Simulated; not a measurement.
CH6ClOScSi at 8 levels of theory: results, times and hardware

CH6ClOScSi has 11 atoms, and is taken here with a charge of +1 and with spin multiplicity 2. A run at the CCSD(T)/def2-TZVPP level (294 basis functions) finished in 23 s, on one NVIDIA H100 GPU and 2 threads of an AMD EPYC 7R13 (Zen 3). Every run below took under a minute.

Neighbour distances include: Sc–Cl 2.32 Å, Sc–Si 3.50 Å, Sc–O 1.87 Å, Sc–C 2.16 Å. Single points, run with an electronic-structure code. Settings: unrestricted. Each run used one NVIDIA H100 GPU and 2 threads of an AMD EPYC 7R13 (Zen 3).

Method     Basis                       Energy (hartree)  Correlation energy (hartree)  Wall time  Notes
PBE-D4     def2-TZVPP (294 functions)  −1626.56621       –                             7.5 s
r²SCAN-D4  def2-TZVPP (294 functions)  −1627.11231       –                             11 s
B3LYP-D4   def2-TZVPP (294 functions)  −1627.32708       –                             9.0 s
PBE0-D4    def2-TZVPP (294 functions)  −1626.65687       –                             7.5 s
ωB97M-V    def2-TZVPP (294 functions)  −1627.09772       –                             6.6 s
B2PLYP     def2-TZVPP (294 functions)  −1626.75357       –                             12 s       17 frozen orbitals
MP2        def2-QZVPP (527 functions)  −1625.51613       −1.08157                      12 s       17 frozen orbitals
CCSD(T)    def2-TZVPP (294 functions)  −1625.48063       −1.08819                      23 s       17 frozen orbitals

No ratio to PBE-D4/def2-TZVPP is drawn for the higher levels, because of different settings or searches for a lower state. A busy host probably lengthened the run of PBE0-D4/def2-TZVPP.

The CCSD(T)/def2-TZVPP run was launched with:
    dft run in.yaml --threads 2 --pin off --events-out ev --progress --plain --max-ram 22528MiB --backend cuda --devices 0, --max-vram 18GiB

Each time is the wall time of a single run on a shared host, where other jobs can slow it. Other jobs may have used the GPU too. The program was a development build of December 2026, and later builds may differ in speed. Unless noted, its times include a search for a lower state from other starts. Results belong to these settings; their convergence is not shown here.
